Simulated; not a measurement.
# What r²SCAN and CCSD(T) cost for TiHOCl3

TiHOCl3 has 6 atoms, and is taken here as neutral and with spin multiplicity 1. A run at the CCSD(T)/def2-SVP level (104 basis functions) finished in 14 s, on 2 threads of an Arm Neoverse V1. Every run below took under a minute.

Neighbour distances: Ti–Cl 2.21 to 2.59 Å, Ti–O 1.57 Å, Cl–H 1.32 Å. Single points, computed with an electronic-structure code. Each one ran with 2 threads of an Arm Neoverse V1.
- MP2 (def2-TZVPP, 235 functions; 21 frozen orbitals): 9.3 s; energy −2303.88733 hartree, correlation energy −1.29064 hartree
- CCSD(T) (def2-SVP, 104 functions; 21 frozen orbitals): 14 s; energy −2302.90067 hartree, correlation energy −0.99435 hartree

No cost ratio is given, since the runs differ in settings.

Another geometry was used too. Neighbour distances: Ti–Cl 2.14 to 2.45 Å, Ti–O 1.58 Å, Cl–H 1.28 Å. Single point, run with an electronic-structure code. Settings: def2-SVP (104 functions); no search from other starts. r²SCAN-D4 took 2.9 s on 2 threads of an Arm Neoverse V1. Result: energy −2305.35305 hartree, HOMO–LUMO gap 4.15 eV.

The CCSD(T)/def2-SVP run was launched with `dft run input.yaml --threads 2 --pin off --max-ram 5220MiB --events-out events.jsonl --progress --plain --runs-dir runs`.

Each time is the wall time of a single run on a host shared with other jobs, which makes it rough. The times of the program are those of a development build of December 2026. Unless noted, its times include a search for a lower state from other starts. The results hold for the settings shown, and need not be converged.
